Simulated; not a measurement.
# Timings for C7H12F4O3S: PBE, MP2 and more

C7H12F4O3S (SMILES CC(C)(C)OS(=O)(=O)CC(F)(F)C(F)F) has 27 atoms, and is taken here as neutral and with spin multiplicity 1. A run at the MP2/def2-SVP level (274 basis functions) took 9.5 s, on 4 threads of an Intel Xeon at 2.6 GHz, building on an earlier run. Every run below took under a minute.

Neighbour distances include: S–O 1.46 to 1.62 Å, C–S 1.80 Å, C–F 1.35 to 1.37 Å, C–O 1.49 Å. Single points, run with an electronic-structure code. Hardware for each run: 4 threads of an Intel Xeon at 2.6 GHz.

| Method | Basis | Energy (hartree) | Correlation energy (hartree) | HOMO–LUMO gap (eV) | Dipole (D) | Wall time | Notes |
| --- | --- | --- | --- | --- | --- | --- | --- |
| PBE-D4 | def2-TZVP (543 functions) | −1296.48421 | – | 6.58 | 2.71 | 14 s | no search from other starts; started from an earlier run; also forces |
| r²SCAN-D4 | def2-TZVP (543 functions) | −1297.15380 | – | 7.29 | – | 18 s | no search from other starts; started from an earlier run |
| HF | 6-31G (163 functions) | −1291.25367 | – | 17.09 | – | 2.7 s | no search from other starts |
| B3LYP-D4 | 6-31G (163 functions) | −1296.71078 | – | 8.15 | – | 4.7 s | no search from other starts |
| PBE0-D4 | def2-TZVP (543 functions) | −1296.53297 | – | 9.23 | 2.85 | 37 s | no search from other starts; started from an earlier run; also forces |
| B2PLYP | STO-3G (91 functions) | −1278.81666 | – | – | – | 8.5 s | 19 frozen orbitals; also forces |
| MP2 | def2-SVP (274 functions) | −1293.42844 | −2.41552 | – | – | 9.5 s | 19 frozen orbitals; no search from other starts; started from an earlier run |

On like hardware and at like settings, B3LYP-D4/6-31G took about 1.8 times as long as HF/6-31G. No ratio to HF/6-31G is drawn for PBE0-D4/def2-TZVP, B2PLYP/STO-3G or MP2/def2-SVP, since the runs differ in settings.

The MP2/def2-SVP run was launched with `dft run in.yaml --threads 4 --pin off --events-out ev --progress --plain --max-ram 6963MiB`.

Times are wall-clock times, each measured once on a shared host, where other jobs can slow it. The program was a development build of December 2026, and later builds may differ in speed. Unless noted, its times include a search for a lower state from other starts. The results hold for the settings shown, and need not be converged.
